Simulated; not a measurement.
How long does r²SCAN take for Sn2OF2?

The system is a crystal of composition Sn2OF2. A run at the r²SCAN level (10 atoms, 4×4×6 k mesh) finished in 26 s, on 2 threads of an Arm Neoverse V2. Every run below took under a minute.

Cell: 10 atoms, space group C2/m, edges of 6.061, 6.061 and 5.011 Å, angles of 95.6°, 95.6° and 81°, 18.03 Å³ per atom. Single points with forces, stress and bands on a path, computed with an electronic-structure code. Settings: a 4×4×6 k mesh; no spin polarisation. Each one ran with 2 threads of an Arm Neoverse V2.

Method  Basis        Gap (eV)  Pressure (GPa)  Largest force (eV/Å)  Wall time
PBE     PAW, 420 eV  2.36      4.6             0.511                 11 s
r²SCAN  PAW, 500 eV  2.67      1.0             0.018                 26 s

No cost ratio is given, since the runs differ in settings.

The r²SCAN run was launched with:
    dft run input.yaml --threads 2 --pin off --max-ram 3686MiB --backend cpu --events-out ev --progress --plain --runs-dir out

Each time is the wall time of a single run on a shared host, where other jobs can slow it. The program was a development build of December 2026, and later builds may differ in speed. Gaps are read on the k mesh, which can miss the band edges. Results belong to these settings; their convergence is not shown here.
